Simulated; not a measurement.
# The cost of calculations on C2H7AlBe

C2H7AlBe has 11 atoms, and is taken here as neutral and with spin multiplicity 1. A run at the r²SCAN-D4/def2-SVP level (90 basis functions) took 1.5 s, on 2 threads of an Arm Neoverse V1.

Neighbour distances include: Al–C 1.98 to 1.99 Å, Be–Al 2.61 Å, Be–C 1.69 Å, Al–H 1.56 Å. Single points, run with an electronic-structure code. Each one ran with 2 threads of an Arm Neoverse V1.

| Method | Basis | Energy (hartree) | Wall time | Notes |
| --- | --- | --- | --- | --- |
| r²SCAN-D4 | def2-SVP (90 functions) | −337.33402 | 1.5 s | no search from other starts |
| HF | STO-3G (31 functions) | −332.34472 | 0.12 s |  |

No cost ratio is given, since the runs differ in settings.

The r²SCAN-D4/def2-SVP run was launched with `dft run input.yaml --threads 2 --pin off --max-ram 4350MiB --events-out events.jsonl --progress --plain --runs-dir runs`.

Times are wall-clock times, each measured once on a host shared with other jobs, which makes it rough. The times of the program are those of a development build of December 2026. Unless noted, its times include a search for a lower state from other starts. Results belong to these settings; their convergence is not shown here.
